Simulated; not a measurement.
Cu3OF3 at 3 levels of theory: results, times and hardware

The system is a crystal of composition Cu3OF3. A run at the r²SCAN level (7 atoms, 10×10×10 k mesh) needed 3.9 min, on 1 thread of an Intel Xeon Platinum 8259CL (Cascade Lake). Every run below took under five minutes.

Cell: 7 atoms, space group Pm-3m, edges of 4.273 Å, angles of 90°, 11.15 Å³ per atom. Single points with forces, stress, bands on a path, DOS, Bader charges, populations and fields on a grid, computed with an electronic-structure code. Settings: a 10×10×10 k mesh; spin-polarised. Each run used 1 thread of an Intel Xeon Platinum 8259CL (Cascade Lake).

Method  Basis        Gap (eV)  Pressure (GPa)  Net moment (μB)  Wall time  Notes
LDA     PAW, 420 eV  none      −13.1           0.56             2.7 min
PBE     PAW, 420 eV  none      0.0             1.49             2.3 min    started from an earlier run
r²SCAN  PAW, 500 eV  none      −5.8            2.00             3.9 min

No ratio to PBE is drawn for r²SCAN, since the runs differ in settings.

The r²SCAN run was launched with:
    dft run input.yaml --threads 1 --pin off --max-ram 2048MiB --backend cpu --events-out ev --progress --plain --runs-dir out

Each time is the wall time of a single run on a shared host, where other jobs can slow it. The program was a development build of December 2026, and later builds may differ in speed. With spin, its times can include a search for a lower state. Some runs may not have reached the lowest state. The results hold for the settings shown, and need not be converged.
